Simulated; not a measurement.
# CH3AlFGa: results and run times by method

CH3AlFGa (SMILES [F][AlH][CH2][Ga]) has 7 atoms, and is taken here as neutral and with spin multiplicity 3, which need not be its ground state. A run at the PBE0/def2-TZVPD level (201 basis functions) needed 38 s, on 2 threads of an Arm Neoverse V1. Every run below took under a minute.

Neighbour distances include: Ga–C 2.06 Å, Al–F 1.68 Å, Al–C 1.92 Å, Al–H 1.58 Å. Single point, run with an electronic-structure code. Settings: def2-TZVPD (201 functions); unrestricted. PBE0 took 38 s on 2 threads of an Arm Neoverse V1. Result: energy −2306.57407 hartree.

Another geometry was used too. Neighbour distances include: Ga–C 2.16 Å, Al–F 1.66 Å, Al–C 1.97 Å, Al–H 1.54 Å. Single point, run with an electronic-structure code. Settings: def2-SVP (93 functions); unrestricted; no search from other starts. r²SCAN-D4 took 6.6 s on 2 threads of an Arm Neoverse V1. Result: energy −2306.47057 hartree.

The PBE0/def2-TZVPD run was launched with `dft run input.yaml --threads 2 --pin off --max-ram 4350MiB --events-out events.jsonl --progress --plain --runs-dir runs`.

Times are wall-clock times, each measured once on a shared host, where other jobs can slow it. The program was a development build of December 2026, and later builds may differ in speed. Unless noted, its times include a search for a lower state from other starts. Results belong to these settings; their convergence is not shown here.
